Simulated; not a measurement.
# C3H2BrClN2: results and run times by method

C3H2BrClN2 (SMILES Clc1[nH]ncc1Br) has 9 atoms, and is taken here as neutral and with spin multiplicity 1. A run at the CCSD(T)/def2-SVP level (130 basis functions) finished in 34 s, on 2 threads of an Arm Neoverse V2. Every run below took under a minute.

Neighbour distances include: C–Br 1.86 Å, C–Cl 1.70 Å, N–N 1.34 Å, C–N 1.33 to 1.36 Å. Single points, run with an electronic-structure code. Hardware for each run: 2 threads of an Arm Neoverse V2.

| Method | Basis | Energy (hartree) | Correlation energy (hartree) | Wall time | Notes |
| --- | --- | --- | --- | --- | --- |
| MP2 | def2-TZVPP (273 functions) | −3256.96853 | −1.34050 | 13 s | 19 frozen orbitals |
| CCSD(T) | def2-SVP (130 functions) | −3256.04505 | −1.14693 | 34 s | 19 frozen orbitals |

No ratio is drawn from the two times, since the runs differ in settings.

Another geometry was used too. Neighbour distances include: C–Br 1.87 Å, C–Cl 1.70 Å, N–N 1.33 Å, C–N 1.31 to 1.35 Å. Single point, computed with an electronic-structure code. Settings: def2-SVP (130 functions); no search from other starts. r²SCAN-D4 took 3.3 s on 2 threads of an Arm Neoverse V2. Result: energy −3258.57123 hartree, HOMO–LUMO gap 5.27 eV.

The CCSD(T)/def2-SVP run was launched with `dft run input.yaml --threads 2 --pin off --max-ram 5220MiB --events-out events.jsonl --progress --plain --runs-dir runs`.

Each time is the wall time of a single run on a host shared with other jobs, which makes it rough. The program was a development build of December 2026, and later builds may differ in speed. Unless noted, its times include a search for a lower state from other starts. Results belong to these settings; their convergence is not shown here.
